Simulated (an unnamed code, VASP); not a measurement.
# CaB2H4O6 at 2 levels of theory: results, times and hardware

The system is a periodic cell of composition CaB2H4O6. A run at the r²SCAN level (26 atoms, 3×3×5 k mesh) finished in 71 s in the unnamed code, on 1 thread of an Arm Neoverse V1.

Cell: 26 atoms, space group C2/c, edges of 7.038, 7.038 and 4.428 Å, angles of 90.8°, 90.8° and 87.9°, 8.43 Å³ per atom. Single points with forces, stress, populations and field gradients, computed with the unnamed code. Settings: a 3×3×5 k mesh; no spin polarisation. Each one ran with 1 thread of an Arm Neoverse V1.

| Method | Basis | Gap (eV) | Pressure (GPa) | Largest force (eV/Å) | Wall time |
| --- | --- | --- | --- | --- | --- |
| PBE | PAW, 420 eV | 5.56 | −0.3 | 0.157 | 30 s |
| r²SCAN | PAW, 500 eV | 6.14 | −4.6 | 0.546 | 71 s |

No ratio is drawn from the two times, since the runs differ in settings.

Another cell: 26 atoms, space group C2/c, edges of 6.926, 6.926 and 4.440 Å, angles of 90.9°, 90.9° and 87.3°, 8.18 Å³ per atom. Single point with forces, stress and field gradients, computed with VASP 6.6.1. Settings: plane waves to 580 eV with PAW (B, Ca_sv, H, O); a 4×4×6 k mesh; no spin polarisation. r²SCAN result: gap 6.34 eV, pressure −2.1 GPa, largest force 0.338 eV/Å.

The r²SCAN (unnamed code) run was launched with `dft run input.yaml --threads 1 --pin off --max-ram 2560MiB --backend cpu --events-out ev --progress --plain --runs-dir out`.

Each time is the wall time of a single run on a host shared with other jobs, which makes it rough. The times of the unnamed code are those of a development build of December 2026. Gaps are read on the k mesh, which can miss the band edges. The results hold for the settings shown, and need not be converged.
